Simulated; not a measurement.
# C2H8AlNO2: results and run times by method

C2H8AlNO2 (SMILES C[N](C)[Al]([OH])[OH]) has 14 atoms, and is taken here as neutral and with spin multiplicity 1. A run at the CCSD(T)/def2-TZVPP level (309 basis functions) needed 3.7 min, on 4 threads of an Intel Xeon 6975P-C (Granite Rapids). Every run below took under five minutes.

Neighbour distances include: Al–O 1.69 Å, Al–N 1.77 Å, C–N 1.44 Å, O–H 0.95 to 0.96 Å. Single points, computed with an electronic-structure code. Each run used 4 threads of an Intel Xeon 6975P-C (Granite Rapids).

| Method | Basis | Energy (hartree) | Correlation energy (hartree) | HOMO–LUMO gap (eV) | Dipole (D) | Wall time | Notes |
| --- | --- | --- | --- | --- | --- | --- | --- |
| BLYP-D4 | def2-TZVPP (309 functions) | −528.86749 | – | 3.89 | – | 1.6 s |  |
| revPBE-D4 | def2-TZVPP (309 functions) | −528.80727 | – | 4.05 | – | 1.7 s |  |
| B97M-V | def2-TZVPP (309 functions) | −528.81665 | – | 4.45 | – | 6.0 s |  |
| r²SCAN-D4 | def2-TZVPP (309 functions) | −528.75401 | – | 4.69 | 1.29 | 3.2 s | also forces |
| HSE06-D4 | def2-TZVPP (309 functions) | −528.47819 | – | 5.36 | – | 2.7 s |  |
| LC-ωPBE | def2-TZVPP (309 functions) | −528.68042 | – | 11.01 | – | 2.1 s |  |
| PBE0-D4 | def2-TZVPP (309 functions) | −528.49942 | – | 6.13 | – | 2.4 s |  |
| B2PLYP | def2-TZVPP (309 functions) | −528.60436 | – | – | – | 4.6 s | 10 frozen orbitals |
| MP2 | def2-QZVPP (595 functions) | −527.99138 | −1.20631 | – | – | 21 s | 10 frozen orbitals |
| RPA@PBE | def2-TZVPP (309 functions) | −528.48519 | −1.78715 | – | – | 6.5 s | 10 frozen orbitals |
| CCSD(T) | def2-TZVPP (309 functions) | −527.96420 | −1.20087 | – | – | 3.7 min | 10 frozen orbitals |

With matching settings and hardware, B2PLYP/def2-TZVPP took about 2.9 times as long as BLYP-D4/def2-TZVPP, RPA@PBE/def2-TZVPP about 4.1 times and CCSD(T)/def2-TZVPP about 140 times. No ratio to BLYP-D4/def2-TZVPP is drawn for r²SCAN-D4/def2-TZVPP or MP2/def2-QZVPP, since the runs differ in settings.

The CCSD(T)/def2-TZVPP run was launched with `dft run in.yaml --threads 4 --pin off --events-out ev --progress --plain --max-ram 11315MiB`.

Each time is the wall time of a single run on a shared host, where other jobs can slow it. The program was a development build of December 2026, and later builds may differ in speed. Unless noted, its times include a search for a lower state from other starts. The results hold for the settings shown, and need not be converged.
